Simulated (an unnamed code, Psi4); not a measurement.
SiHOCl: PBE0 and MP3

SiHOCl has 4 atoms, and is taken here with a charge of −1 and with spin multiplicity 2. A run at the MP3/DZP level (69 basis functions) finished in 7.5 s in Psi4, on 1 thread of an AMD EPYC 7R43 (Zen 3).

Neighbour distances: Si–Cl 2.16 Å, Si–O 1.68 Å, O–H 0.98 Å. Single point, computed with the unnamed code. Settings: def2-TZVPD (138 functions); unrestricted; no search from other starts. PBE0 result: energy −825.30512 hartree.

Another geometry was used too. Neighbour distances: Si–Cl 2.11 Å, Si–O 1.64 Å, O–H 0.96 Å. Single point, computed with Psi4 1.11. Settings: DZP (69 functions); unrestricted; density fitting for correlation; Cartesian functions. MP3 (11 frozen orbitals) took 7.5 s on 1 thread of an AMD EPYC 7R43 (Zen 3). Result: energy −824.30775 hartree, correlation energy −0.40349 hartree.

The MP3/DZP run was launched with:
    psi4 calc.dat calc.out -n 1

Times are wall-clock times, each measured once on a shared host, where other jobs can slow it. The unnamed code was a development build of December 2026. Results belong to these settings; their convergence is not shown here.
